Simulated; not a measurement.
How long does r²SCAN take for LiCuSi2H4?

LiCuSi2H4 has 8 atoms, and is taken here as neutral and with spin multiplicity 1. A run at the r²SCAN-D4/def2-SVP level (96 basis functions) finished in 2.4 s, on 2 threads of an Arm Neoverse V2.

Neighbour distances include: Cu–Si 2.23 Å, Li–Cu 2.49 Å, Si–Si 2.31 Å, Li–Si 2.59 to 2.60 Å. Single points, run with an electronic-structure code. Hardware for each run: 2 threads of an Arm Neoverse V2.

Method     Basis                    Energy (hartree)  Wall time  Notes
r²SCAN-D4  def2-SVP (96 functions)  −2228.75081       2.4 s      no search from other starts
HF         STO-3G (45 functions)    −2201.05883       1.7 s

No cost ratio is given, since the runs differ in settings.

The r²SCAN-D4/def2-SVP run was launched with:
    dft run input.yaml --threads 2 --pin off --max-ram 4350MiB --events-out events.jsonl --progress --plain --runs-dir runs

Each time is the wall time of a single run on a shared host, where other jobs can slow it. The times of the program are those of a development build of December 2026. Unless noted, its times include a search for a lower state from other starts. The results hold for the settings shown, and need not be converged.
